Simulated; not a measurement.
Timings for C4H6F8O3Ru: r²SCAN, B2PLYP and more

C4H6F8O3Ru has 22 atoms, and is taken here as neutral and with spin multiplicity 1. A run at the B2PLYP/def2-TZVP level (541 basis functions) took 18 s, on 8 threads of an Intel Xeon 6975P-C (Granite Rapids). Every run below took under a minute.

Neighbour distances include: Ru–O 2.14 to 2.23 Å, Ru–C 2.06 to 2.66 Å, C–F 1.34 to 1.42 Å, C–O 1.46 to 1.47 Å. Single points, run with an electronic-structure code. Settings: def2-TZVP (541 functions); core potential. Each one ran with 8 threads of an Intel Xeon 6975P-C (Granite Rapids).

Method   Energy (hartree)  Wall time  Notes
PBE0-D4  −1274.66864       9.3 s
B2PLYP   −1274.99724       18 s       15 frozen orbitals; no search from other starts

No cost ratio is given, since the runs differ in settings.

Another geometry was used too. Neighbour distances include: Ru–O 2.23 to 2.38 Å, Ru–C 1.99 to 2.53 Å, C–F 1.35 to 1.37 Å, C–O 1.41 Å. Single point, run with an electronic-structure code. Settings: def2-SVP (271 functions); no search from other starts; core potential. r²SCAN-D4 took 8.4 s on 8 threads of an Arm Neoverse N1. Result: energy −1273.91215 hartree.

The B2PLYP/def2-TZVP run was launched with:
    dft run input.yaml --threads 8 --pin off --max-ram 27840MiB --events-out events.jsonl --progress --plain --runs-dir runs

Times are wall-clock times, each measured once on a host shared with other jobs, which makes it rough. The times of the program are those of a development build of December 2026. Unless noted, its times include a search for a lower state from other starts. The results hold for the settings shown, and need not be converged.
